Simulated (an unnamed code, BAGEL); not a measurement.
What r²SCAN and B3LYP cost for C3H4N2

C3H4N2 (SMILES N=C1C=NC1) has 9 atoms, and is taken here as neutral and with spin multiplicity 1. A run at the B3LYP/cc-pVDZ level (90 basis functions) needed 9.0 s in BAGEL, on 1 thread of an Arm Neoverse V2. Every run below took under ten seconds.

Neighbour distances: C–N 1.25 to 1.48 Å, C–C 1.47 to 1.54 Å, N–H 1.02 Å, C–H 1.08 to 1.09 Å. Single points, run with BAGEL 1.2.2. Settings: cc-pVDZ (90 functions); density fitting with qzvpp-jkfit. Each one ran with 1 thread of an Arm Neoverse V2.

Method  Energy (hartree)  HOMO–LUMO gap (eV)  Dipole (D)  Wall time
HF      −224.76806        14.01               1.60        1.5 s
B3LYP   −226.15667        5.63                1.53        9.0 s
PBE0    −225.89847        6.10                1.57        8.7 s

No ratio to HF is drawn for B3LYP or PBE0, because of a very short run.

Another geometry was used too. Neighbour distances: C–N 1.25 to 1.48 Å, C–C 1.48 to 1.52 Å, N–H 1.02 Å, C–H 1.08 to 1.09 Å. Single point, computed with the unnamed code. Settings: def2-SVP (90 functions); no search from other starts. r²SCAN-D4 took 0.93 s on 4 threads of an Arm Neoverse V1. Result: energy −225.84252 hartree.

The B3LYP/cc-pVDZ run was launched with:
    BAGEL_NUM_THREADS=1 BAGEL input.json > input.out

Times are wall-clock times, each measured once on a shared host, where other jobs can slow it. The unnamed code was a development build of December 2026, and later builds may differ in speed. The results hold for the settings shown, and need not be converged.
